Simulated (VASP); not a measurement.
# Al12H35O: results and run times by method

The system is a supercell of composition Al12H35O with a charge of −1 per cell. A run at the r²SCAN level (48 atoms, 3×3×3 k mesh) took 64 min in VASP, with 1 MPI rank on an Intel Xeon.

Cell: 48 atoms, edges of 9.323, 7.872 and 9.100 Å, angles of 66.2°, 50.6° and 63.2°, 9.46 Å³ per atom. Single points with forces and stress, computed with VASP 6.6.1. Settings: a 3×3×3 k mesh; no spin polarisation.

| Method | Basis | Largest force (eV/Å) | Wall time | Hardware | Notes |
| --- | --- | --- | --- | --- | --- |
| PBE | PAW (Al, H, O), 520 eV | 0.047 | 23 min | 1 MPI rank, AMD EPYC (Zen 5) |  |
| r²SCAN | PAW (Al, H, O), 580 eV | 0.317 | 64 min | 1 MPI rank, Intel Xeon | also field gradients |

No cost ratio is given, since the runs differ in hardware and settings. The time of r²SCAN includes a first step with PBE, which took 20 min.

Each step of the r²SCAN run was launched with `mpirun -np 1 vasp_std > vasp.out`.

Times are wall-clock times, each measured once on a shared host, where other jobs can slow it. The results hold for the settings shown, and need not be converged.
